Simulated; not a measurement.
How long does PBE0 take for BNH3Cl3?

BNH3Cl3 has 8 atoms, and is taken here with a charge of −1 and with spin multiplicity 2. A run at the PBE0/def2-TZVPD level (239 basis functions) needed 19 s, on 2 threads of an Arm Neoverse N1. Every run below took under a minute.

Neighbour distances: B–Cl 1.83 Å, B–N 1.62 Å, N–H 1.02 Å. Single point, run with an electronic-structure code. Settings: def2-TZVPD (239 functions); unrestricted; no search from other starts. PBE0 took 19 s on 2 threads of an Arm Neoverse N1. Result: energy −1461.68548 hartree.

Another geometry was used too. Neighbour distances: B–Cl 1.83 Å, B–N 1.61 Å, N–H 1.02 Å. Single point, computed with an electronic-structure code. Settings: ANO-RCC-VTZP (204 functions); unrestricted. LC-ωPBE took 12 s on 4 threads of an Arm Neoverse V2. Result: energy −1466.14878 hartree.

The PBE0/def2-TZVPD run was launched with:
    dft run input.yaml --threads 2 --pin off --max-ram 5220MiB --events-out events.jsonl --progress --plain --runs-dir runs

Times are wall-clock times, each measured once on a host shared with other jobs, which makes it rough. The times of the program are those of a development build of December 2026. Unless noted, its times include a search for a lower state from other starts. The results hold for the settings shown, and need not be converged.
